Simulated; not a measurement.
# C2H3NS at 6 levels of theory: results, times and hardware

C2H3NS has 7 atoms, and is taken here as neutral and with spin multiplicity 1. A run at the CCSD(T)/def2-TZVPP level (177 basis functions) finished in 36 s, on 2 threads of an Arm Neoverse V2. Every run below took under a minute.

Neighbour distances: C–S 1.60 Å, C–N 1.16 Å, N–H 1.02 Å, C–H 1.09 Å. No bond of normal length joins CH2S and CHN, which come within 2.29 Å. Single points, run with an electronic-structure code. Settings: def2-TZVPP (177 functions). Hardware for each run: 2 threads of an Arm Neoverse V2.
- PBE-D4: 1.4 s; energy −530.60186 hartree
- r²SCAN-D4: 3.2 s; energy −530.82645 hartree
- B3LYP-D4: 2.1 s; energy −530.96755 hartree
- PBE0-D4: 2.0 s; energy −530.63474 hartree, HOMO–LUMO gap 4.41 eV
- ωB97M-V: 6.5 s; energy −530.86866 hartree
- CCSD(T) (8 frozen orbitals): 36 s; energy −530.19376 hartree, correlation energy −0.74016 hartree

With matching settings and hardware, r²SCAN-D4 took about 2.3 times as long as PBE-D4, ωB97M-V about 4.7 times and CCSD(T) about 26 times.

The CCSD(T) run was launched with `dft run in.yaml --threads 2 --pin off --events-out ev --progress --plain --max-ram 4352MiB`.

Each time is the wall time of a single run on a shared host, where other jobs can slow it. The program was a development build of December 2026, and later builds may differ in speed. Unless noted, its times include a search for a lower state from other starts. Results belong to these settings; their convergence is not shown here.
